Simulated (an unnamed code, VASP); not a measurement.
# How long does r²SCAN take for Cs3Os?

The system is a crystal of composition Cs3Os. A run at the r²SCAN+U+SOC level (4 atoms, 5×5×5 k mesh) took 21 min in VASP, with 1 MPI rank on an Intel Xeon.

Starting cell: 4 atoms, space group Pm-3m, edges of 5.740 Å, angles of 90°, 47.27 Å³ per atom. Relaxation of cell and atoms, computed with the unnamed code. Settings: plane waves to 420 eV with PAW; an 8×8×8 k mesh; no spin polarisation; PBE. Result: relaxed volume 63.53 Å³/atom, no gap.

Another cell: 4 atoms, space group Pm-3m, edges of 5.181 Å, angles of 90°, 34.76 Å³ per atom. Single point with populations, run with VASP 6.6.1. Settings: plane waves to 660 eV with PAW (Cs_sv, Os); a 5×5×5 k mesh; noncollinear spin. r²SCAN+U+SOC (U = 4.34 eV on Os) took 21 min with 1 MPI rank on an Intel Xeon. Result: pressure 4.0 GPa.

The time of r²SCAN+U+SOC includes a first step with PBE, which took 6.6 min.

Each step of the r²SCAN+U+SOC run was launched with `mpirun -np 1 vasp_ncl > vasp.out`.

Times are wall-clock times, each measured once on a host shared with other jobs, which makes it rough. The unnamed code was a development build of December 2026. The results hold for the settings shown, and need not be converged.
